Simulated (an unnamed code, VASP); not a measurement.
# Ti7SnO16: PBEsol and HSE06

The system is a periodic cell of composition Ti7SnO16. A run at the HSE06 level (72 atoms, 1×1×1 k mesh) took 4.6 min in the unnamed code, on 7 threads of an Arm Neoverse V2.

Cell: 72 atoms, space group P1, edges of 9.242, 9.244 and 8.931 Å, angles of 90°, 10.60 Å³ per atom. Single point with forces, populations and analysis of states, computed with the unnamed code. Settings: plane waves to 420 eV with PAW; a 1×1×1 k mesh; no spin polarisation. HSE06 took 4.6 min on 7 threads of an Arm Neoverse V2. Result: gap 3.59 eV, largest force 0.317 eV/Å.

Another cell: 72 atoms, space group P1, edges of 9.225, 9.225 and 8.915 Å, angles of 90°, 10.54 Å³ per atom. Single point with forces and stress, run with VASP 6.6.1. Settings: plane waves to 520 eV with PAW (O, Sn_d, Ti_sv); a 1×1×1 shifted k mesh; no spin polarisation; symmetry off; PBEsol. Result: gap 2.11 eV, pressure 2.3 GPa, largest force 3.564 eV/Å.

The forces show that the atoms are well away from equilibrium. A busy host probably lengthened the run of PBEsol.

The HSE06 run was launched with `dft run in.yaml --threads 7 --pin off --max-ram 13300MiB --runs-dir r --events-out ev --progress --plain`.

Times are wall-clock times, each measured once on a host shared with other jobs, which makes it rough. The unnamed code was a development build of December 2026, and later builds may differ in speed. Gaps are read on the k mesh, which can miss the band edges. The 1×1×1 mesh is coarse, and a denser one would cost more. Results belong to these settings; their convergence is not shown here.
